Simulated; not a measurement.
# What HF and r²SCAN cost for C2H3B2F

C2H3B2F (SMILES C#CBBF) has 8 atoms, and is taken here as neutral and with spin multiplicity 1. A run at the r²SCAN-D4/def2-SVP level (85 basis functions) finished in 3.9 s, on 1 thread of an AMD EPYC 7R43 (Zen 3). Every run below took under ten seconds.

Neighbour distances include: B–F 1.32 Å, C–C 1.21 Å, B–C 1.50 Å, B–B 1.66 Å. Single points, run with an electronic-structure code. Each run used 1 thread of an AMD EPYC 7R43 (Zen 3).

| Method | Basis | Energy (hartree) | HOMO–LUMO gap (eV) | Wall time | Notes |
| --- | --- | --- | --- | --- | --- |
| r²SCAN-D4 | def2-SVP (85 functions) | −227.20337 | 3.48 | 3.9 s | no search from other starts |
| HF | STO-3G (28 functions) | −223.28328 | – | 0.45 s |  |

No cost ratio is given, since the runs differ in settings.

The r²SCAN-D4/def2-SVP run was launched with `dft run input.yaml --threads 1 --pin off --max-ram 2610MiB --events-out events.jsonl --progress --plain --runs-dir runs`.

Each time is the wall time of a single run on a host shared with other jobs, which makes it rough. The program was a development build of December 2026, and later builds may differ in speed. Unless noted, its times include a search for a lower state from other starts. The results hold for the settings shown, and need not be converged.
